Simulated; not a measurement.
How long does r²SCAN take for C3H2NNa?

C3H2NNa (SMILES C#CC=[N][Na]) has 7 atoms, and is taken here as neutral and with spin multiplicity 1. A run at the r²SCAN-D4/def2-SVP level (81 basis functions) took 1.1 s, on 1 thread of an Intel Xeon 6975P-C (Granite Rapids). Every run below took under ten seconds.

Neighbour distances: Na–N 2.02 Å, C–N 1.24 Å, C–C 1.20 to 1.44 Å, C–H 1.05 to 1.12 Å. Single points, run with an electronic-structure code. Each run used 1 thread of an Intel Xeon 6975P-C (Granite Rapids).

Method     Basis                    Energy (hartree)  Wall time  Notes
r²SCAN-D4  def2-SVP (81 functions)  −332.13798        1.1 s      no search from other starts
HF         STO-3G (31 functions)    −326.83077        0.12 s

No ratio is drawn from the two times, since the runs differ in settings.

The r²SCAN-D4/def2-SVP run was launched with:
    dft run input.yaml --threads 1 --pin off --max-ram 2610MiB --events-out events.jsonl --progress --plain --runs-dir runs

Times are wall-clock times, each measured once on a shared host, where other jobs can slow it. The times of the program are those of a development build of December 2026. Unless noted, its times include a search for a lower state from other starts. The results hold for the settings shown, and need not be converged.
